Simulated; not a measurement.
Timings for C2H7BS: PBE, CCSD(T) and more

C2H7BS has 11 atoms, and is taken here as neutral and with spin multiplicity 1. A run at the CCSD(T)/def2-TZVPP level (233 basis functions) needed 69 s, on 4 threads of an Arm Neoverse V1. Every run below took under five minutes.

Neighbour distances: B–S 2.10 Å, B–C 1.43 to 1.56 Å, S–H 1.34 to 1.46 Å, C–H 1.09 to 1.10 Å. The geometry comes from a search for a transition state. Single points, computed with an electronic-structure code. Each run used 4 threads of an Arm Neoverse V1.

Method     Basis                       Energy (hartree)  Correlation energy (hartree)  HOMO–LUMO gap (eV)  Wall time  Notes
BLYP-D4    def2-TZVPP (233 functions)  −503.40911        –                             –                   1.7 s
PBE-D4     def2-TZVPP (233 functions)  −503.13896        –                             –                   1.6 s
B97M-V     def2-TZVPP (233 functions)  −503.37241        –                             –                   6.5 s
r²SCAN-D4  def2-TZVPP (233 functions)  −503.36576        –                             –                   3.2 s
HF         STO-3G (31 functions)       −496.29694        –                             –                   0.10 s
B3LYP-D4   def2-TZVPP (233 functions)  −503.49963        –                             –                   2.0 s
PBE0-D4    def2-TZVPP (233 functions)  −503.18765        –                             5.95                2.2 s
ωB97M-V    def2-TZVPP (233 functions)  −503.36407        –                             –                   6.5 s
B2PLYP     def2-TZVPP (233 functions)  −503.22048        –                             –                   4.1 s      8 frozen orbitals
MP2        def2-QZVPP (451 functions)  −502.71360        −0.70542                      –                   16 s       8 frozen orbitals
RPA@PBE    def2-TZVPP (233 functions)  −503.08035        −1.13151                      –                   3.9 s      8 frozen orbitals
CCSD(T)    def2-TZVPP (233 functions)  −502.73282        −0.74095                      –                   69 s       8 frozen orbitals

At the same numerical settings on the same kind of machine, B2PLYP/def2-TZVPP took about 2.6 times as long as PBE-D4/def2-TZVPP, RPA@PBE/def2-TZVPP about 2.4 times and CCSD(T)/def2-TZVPP about 43 times. No ratio to PBE-D4/def2-TZVPP is drawn for MP2/def2-QZVPP, since the runs differ in settings.

The CCSD(T)/def2-TZVPP run was launched with:
    dft run in.yaml --threads 4 --pin off --events-out ev --progress --plain --max-ram 9574MiB

Times are wall-clock times, each measured once on a shared host, where other jobs can slow it. The program was a development build of December 2026, and later builds may differ in speed. Unless noted, its times include a search for a lower state from other starts. Results belong to these settings; their convergence is not shown here.
